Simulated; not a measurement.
Timings for GeH3O: PBE, CCSD(T) and more

GeH3O has 5 atoms, and is taken here with a charge of −1 and with spin multiplicity 1. A run at the CCSD(T)/def2-TZVPPD level (145 basis functions) took 49 s, on 2 threads of an Arm Neoverse V2. Every run below took under a minute.

Neighbour distances: Ge–H 1.62 Å, O–H 0.96 to 1.00 Å. No bond of normal length joins H2O and GeH, which come within 2.58 Å. Single points, computed with an electronic-structure code. Settings: def2-TZVPPD (145 functions). Hardware for each run: 2 threads of an Arm Neoverse V2.

Method     Energy (hartree)  Correlation energy (hartree)  HOMO–LUMO gap (eV)  Wall time  Notes
PBE-D4     −2153.62963       –                             –                   1.7 s
r²SCAN-D4  −2153.96780       –                             –                   3.5 s
B3LYP-D4   −2154.08412       –                             –                   2.3 s
PBE0-D4    −2153.67753       –                             1.41                1.8 s
ωB97M-V    −2153.87530       –                             –                   12 s
CCSD(T)    −2152.49530       −0.55181                      –                   49 s       10 frozen orbitals

With matching settings and hardware, r²SCAN-D4 took about 2.0 times as long as PBE-D4, ωB97M-V about 7.1 times and CCSD(T) about 29 times. The highest filled level lies above zero in at least one run, where the extra charge is then held only by the finite basis.

The CCSD(T) run was launched with:
    dft run in.yaml --threads 2 --pin off --events-out ev --progress --plain --max-ram 4352MiB

Times are wall-clock times, each measured once on a host shared with other jobs, which makes it rough. The program was a development build of December 2026, and later builds may differ in speed. Unless noted, its times include a search for a lower state from other starts. The results hold for the settings shown, and need not be converged.
